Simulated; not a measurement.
# The cost of calculations on Cu2Se

Cu2Se has 3 atoms, and is taken here as neutral and with spin multiplicity 5, which need not be its ground state. A run at the RPA@PBE/def2-TZVP level (138 basis functions) took 6.0 s, on 4 threads of an AMD EPYC 7R43 (Zen 3), building on an earlier run. Every run below took under a minute.

Neighbour distances: Cu–Se 2.43 Å, Cu–Cu 2.47 Å. Single points, run with an electronic-structure code. Settings: def2-TZVP (138 functions); unrestricted; no search from other starts; started from an earlier run. Hardware for each run: 4 threads of an AMD EPYC 7R43 (Zen 3).

| Method | Energy (hartree) | Correlation energy (hartree) | Wall time | Notes |
| --- | --- | --- | --- | --- |
| PBE-D4 | −5681.69942 | – | 3.5 s |  |
| revPBE-D4 | −5682.15275 | – | 3.2 s |  |
| B97M-V | −5681.40619 | – | 14 s |  |
| r²SCAN-D4 | −5682.50140 | – | 8.5 s |  |
| HSE06-D4 | −5681.74138 | – | 6.5 s |  |
| PBE0-D4 | −5681.74351 | – | 8.5 s |  |
| r²SCAN0-D4 | −5682.36758 | – | 14 s |  |
| RPA@PBE | −5678.96545 | −1.49508 | 6.0 s | 27 frozen orbitals |

No ratio to PBE-D4 is drawn for the higher levels, because of a start from an earlier run.

The RPA@PBE run was launched with `dft run in.yaml --threads 4 --pin off --events-out ev --progress --plain --max-ram 3916MiB`.

Times are wall-clock times, each measured once on a shared host, where other jobs can slow it. The program was a development build of December 2026, and later builds may differ in speed. Results belong to these settings; their convergence is not shown here.
